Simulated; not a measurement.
# CH4BNSi at 6 levels of theory: results, times and hardware

CH4BNSi has 8 atoms, and is taken here as neutral and with spin multiplicity 1. A run at the CCSD(T)/def2-TZVPP level (191 basis functions) needed 41 s, on 2 threads of an Arm Neoverse V1.

Neighbour distances include: Si–C 1.77 Å, B–Si 2.01 Å, C–N 1.50 Å, B–C 1.43 Å. Single points, computed with an electronic-structure code. Settings: def2-TZVPP (191 functions). Each run used 2 threads of an Arm Neoverse V1.
- PBE-D4: 2.2 s; energy −409.24591 hartree
- r²SCAN-D4: 4.2 s; energy −409.44444 hartree
- B3LYP-D4: 3.0 s; energy −409.57930 hartree
- PBE0-D4: 2.8 s; energy −409.28040 hartree, HOMO–LUMO gap 4.25 eV
- ωB97M-V: 9.0 s; energy −409.47282 hartree
- CCSD(T) (8 frozen orbitals): 41 s; energy −408.83081 hartree, correlation energy −0.64440 hartree

With matching settings and hardware, r²SCAN-D4 took about 1.9 times as long as PBE-D4, ωB97M-V about 4.1 times and CCSD(T) about 18 times.

The CCSD(T) run was launched with `dft run in.yaml --threads 2 --pin off --events-out ev --progress --plain --max-ram 4352MiB`.

Times are wall-clock times, each measured once on a shared host, where other jobs can slow it. The program was a development build of December 2026, and later builds may differ in speed. Unless noted, its times include a search for a lower state from other starts. The results hold for the settings shown, and need not be converged.
